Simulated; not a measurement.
# CrOI4: results and run times by method

CrOI4 has 6 atoms, and is taken here as neutral and with spin multiplicity 1. A run at the PBE0-D4/def2-TZVPD level (324 basis functions) finished in 56 s, on 4 threads of an Arm Neoverse N1.

Neighbour distances: Cr–I 2.65 Å, Cr–O 1.51 Å. Single points, run with an electronic-structure code. Settings: def2-TZVPD (324 functions); no search from other starts; core potential. Each one ran with 4 threads of an Arm Neoverse N1.

| Method | Energy (hartree) | HOMO–LUMO gap (eV) | Wall time | Notes |
| --- | --- | --- | --- | --- |
| PBE-D4 | −2310.39713 | – | 18 s | started from an earlier run |
| PBE0-D4 | −2310.40865 | 1.05 | 56 s |  |
| r²SCAN0-D4 | −2310.87780 | 1.28 | 46 s | started from an earlier run |

No ratio to PBE-D4 is drawn for PBE0-D4 or r²SCAN0-D4, because of different settings or a start from an earlier run.

The PBE0-D4 run was launched with `dft run in.yaml --threads 4 --pin off --events-out ev --progress --plain --max-ram 8704MiB`.

Each time is the wall time of a single run on a host shared with other jobs, which makes it rough. The times of the program are those of a development build of December 2026. The results hold for the settings shown, and need not be converged.
